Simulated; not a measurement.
# The cost of calculations on SiC

The system is a periodic cell of composition SiC. A run at the r²SCAN level (96 atoms, 1×1×1 shifted k mesh) finished in 5.4 s, on one NVIDIA GB300 GPU and 8 threads of an Arm Neoverse V2. Every run below took under ten seconds.

Cell: 96 atoms, space group P1, edges of 9.234, 10.663 and 10.076 Å, angles of 90°, 10.33 Å³ per atom. Single points with forces, populations and analysis of states, run with an electronic-structure code. Settings: a 1×1×1 shifted k mesh; no spin polarisation; symmetry off. Each one ran with one NVIDIA GB300 GPU and 8 threads of an Arm Neoverse V2.

| Method | Basis | Gap (eV) | Largest force (eV/Å) | Wall time |
| --- | --- | --- | --- | --- |
| PBE | PAW, 420 eV | 1.98 | 12.213 | 3.4 s |
| r²SCAN | PAW, 500 eV | 2.31 | 12.328 | 5.4 s |

No ratio is drawn from the two times, since the runs differ in settings. The forces show that the atoms are well away from equilibrium.

Each time is the wall time of a single run on a shared host, where other jobs can slow it. Other jobs may have used the GPU too. The times of the program are those of a development build of December 2026. Gaps are read on the k mesh, which can miss the band edges. The results hold for the settings shown, and need not be converged.
